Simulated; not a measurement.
# H2S2: results and run times by method

H2S2 has 4 atoms, and is taken here as neutral and with spin multiplicity 1. A run at the CCSD(T)/def2-TZVPP level (112 basis functions) finished in 2.9 s, on 2 threads of an Arm Neoverse N1.

Neighbour distances: S–S 1.96 Å, S–H 1.37 Å. Single points, run with an electronic-structure code. Settings: def2-TZVPP (112 functions). Each one ran with 2 threads of an Arm Neoverse N1.
- PBE-D4: 1.0 s; energy −797.23188 hartree
- r²SCAN-D4: 2.7 s; energy −797.51495 hartree
- B3LYP-D4: 1.4 s; energy −797.61030 hartree
- PBE0-D4: 1.3 s; energy −797.29306 hartree, HOMO–LUMO gap 5.77 eV
- ωB97M-V: 5.0 s; energy −797.51727 hartree
- CCSD(T) (10 frozen orbitals): 2.9 s; energy −796.61731 hartree, correlation energy −0.41541 hartree

At the same numerical settings on the same kind of machine, r²SCAN-D4 took about 2.7 times as long as PBE-D4, ωB97M-V about 5.0 times and CCSD(T) about 2.9 times.

The CCSD(T) run was launched with `dft run in.yaml --threads 2 --pin off --events-out ev --progress --plain --max-ram 4352MiB`.

Each time is the wall time of a single run on a host shared with other jobs, which makes it rough. The times of the program are those of a development build of December 2026. Unless noted, its times include a search for a lower state from other starts. Results belong to these settings; their convergence is not shown here.
